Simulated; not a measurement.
# Ga3Sb3H12: results and run times by method

Ga3Sb3H12 has 18 atoms, and is taken here as neutral and with spin multiplicity 3, which need not be its ground state. A run at the PBE0-D4/def2-TZVP level (366 basis functions) finished in 16 s, on one NVIDIA H100 GPU and 2 threads of an AMD EPYC 7R13 (Zen 3).

Neighbour distances: Ga–Sb 2.71 Å, Sb–H 1.72 Å, Ga–H 1.58 Å. Single points, run with an electronic-structure code. Settings: def2-TZVP (366 functions); unrestricted; no search from other starts; core potential. Hardware for each run: one NVIDIA H100 GPU and 2 threads of an AMD EPYC 7R13 (Zen 3).

| Method | Energy (hartree) | Wall time | Notes |
| --- | --- | --- | --- |
| PBE-D4 | −6501.51580 | 5.0 s | started from an earlier run |
| PBE0-D4 | −6501.66942 | 16 s |  |

No cost ratio is given, since the runs differ in settings.

The PBE0-D4 run was launched with `dft run in.yaml --threads 2 --pin off --events-out ev --progress --plain --max-ram 31744MiB --backend cuda --devices 0, --max-vram 18GiB`.

Each time is the wall time of a single run on a host shared with other jobs, which makes it rough. Other jobs may have used the GPU too. The times of the program are those of a development build of December 2026. Results belong to these settings; their convergence is not shown here.
